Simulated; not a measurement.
# What r²SCAN and CCSD(T) cost for AlSnGeH2O

AlSnGeH2O has 6 atoms, and is taken here with a charge of +1 and with spin multiplicity 1. A run at the CCSD(T)/def2-SVP level (100 basis functions) took 24 s, on 1 thread of an Intel Xeon Platinum 8375C (Ice Lake). Every run below took under a minute.

Neighbour distances include: Sn–Ge 2.65 Å, Al–Ge 2.44 Å, Al–O 1.64 Å, Ge–H 1.72 Å. Single points, run with an electronic-structure code. Settings: core potential. Hardware for each run: 1 thread of an Intel Xeon Platinum 8375C (Ice Lake).
- PBE0 (def2-TZVPD, 211 functions; also forces): 18 s; energy −2609.56776 hartree, HOMO–LUMO gap 2.80 eV
- MP2 (def2-TZVPP, 199 functions; 19 frozen orbitals): 17 s; energy −2607.37380 hartree, correlation energy −0.84353 hartree
- CCSD(T) (def2-SVP, 100 functions; 19 frozen orbitals): 24 s; energy −2606.66043 hartree, correlation energy −0.58484 hartree

No ratio to PBE0/def2-TZVPD is drawn for MP2/def2-TZVPP or CCSD(T)/def2-SVP, since the runs differ in settings.

Another geometry was used too. Neighbour distances include: Sn–Ge 2.69 Å, Al–Ge 2.46 Å, Al–O 1.62 Å, Ge–H 1.66 Å. Single point, computed with an electronic-structure code. Settings: def2-SVP (100 functions); no search from other starts; core potential. r²SCAN-D4 took 2.6 s on 1 thread of an Intel Xeon Platinum 8375C (Ice Lake). Result: energy −2609.57245 hartree, HOMO–LUMO gap 1.52 eV.

The CCSD(T)/def2-SVP run was launched with `dft run input.yaml --threads 1 --pin off --max-ram 2610MiB --events-out events.jsonl --progress --plain --runs-dir runs`.

Times are wall-clock times, each measured once on a shared host, where other jobs can slow it. The program was a development build of December 2026, and later builds may differ in speed. Unless noted, its times include a search for a lower state from other starts. The results hold for the settings shown, and need not be converged.
